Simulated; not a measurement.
# C4H5FGeN2: results and run times by method

C4H5FGeN2 (SMILES Fc1cn[c]([GeH3])cn1) has 13 atoms, and is taken here as neutral and with spin multiplicity 1. A run at the CCSD(T)/def2-SVP level (155 basis functions) took 2.6 min, on 2 threads of an Intel Xeon at 2.5 GHz (Skylake/Cascade Lake). Every run below took under five minutes.

Neighbour distances include: Ge–C 1.96 Å, C–F 1.33 Å, C–N 1.31 to 1.35 Å, C–C 1.40 Å. Single points, run with an electronic-structure code. Each run used 2 threads of an Intel Xeon at 2.5 GHz (Skylake/Cascade Lake).

| Method | Basis | Energy (hartree) | Correlation energy (hartree) | Wall time | Notes |
| --- | --- | --- | --- | --- | --- |
| MP2 | def2-TZVPP (335 functions) | −2439.71611 | −1.51815 | 50 s | 16 frozen orbitals |
| CCSD(T) | def2-SVP (155 functions) | −2438.83632 | −1.32308 | 2.6 min | 16 frozen orbitals |

No cost ratio is given, since the runs differ in settings.

Another geometry was used too. Neighbour distances include: Ge–C 1.95 Å, C–F 1.34 Å, C–N 1.31 to 1.33 Å, C–C 1.39 Å. Single point, computed with an electronic-structure code. Settings: def2-SVP (155 functions); no search from other starts. r²SCAN-D4 took 7.5 s on 2 threads of an Intel Xeon at 2.5 GHz (Skylake/Cascade Lake). Result: energy −2441.02798 hartree, HOMO–LUMO gap 3.74 eV.

The CCSD(T)/def2-SVP run was launched with `dft run input.yaml --threads 2 --pin off --max-ram 5220MiB --events-out events.jsonl --progress --plain --runs-dir runs`.

Each time is the wall time of a single run on a shared host, where other jobs can slow it. The times of the program are those of a development build of December 2026. Unless noted, its times include a search for a lower state from other starts. The results hold for the settings shown, and need not be converged.
